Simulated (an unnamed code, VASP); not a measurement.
# SnBr at 2 levels of theory: results, times and hardware

The system is a crystal of composition SnBr. A run at the r²SCAN level (4 atoms, 4×4×4 shifted k mesh) finished in 87 s in VASP, with 1 MPI rank on an Intel Xeon Platinum 8488C (Sapphire Rapids).

Starting cell: 4 atoms, space group P4/mmm, edges of 3.465, 3.465 and 12.032 Å, angles of 90°, 36.12 Å³ per atom. Relaxation of cell and atoms, run with the unnamed code. Settings: plane waves to 420 eV with PAW; a 6×6×2 k mesh; no spin polarisation; PBE. Result: relaxed volume 35.31 Å³/atom, no gap.

Another cell: 4 atoms, space group P4/mmm, edges of 5.209, 5.209 and 4.458 Å, angles of 90°, 30.23 Å³ per atom. Single point with forces and stress, run with VASP 6.6.1. Settings: plane waves to 520 eV with PAW (Br, Sn_d); a 4×4×4 shifted k mesh; no spin polarisation. r²SCAN took 87 s with 1 MPI rank on an Intel Xeon Platinum 8488C (Sapphire Rapids). Result: no gap, pressure −2.3 GPa.

The time of r²SCAN includes a first step with PBE, which took 25 s.

Each step of the r²SCAN run was launched with `mpirun -np 1 vasp_std > vasp.out`.

Each time is the wall time of a single run on a host shared with other jobs, which makes it rough. The results hold for the settings shown, and need not be converged.
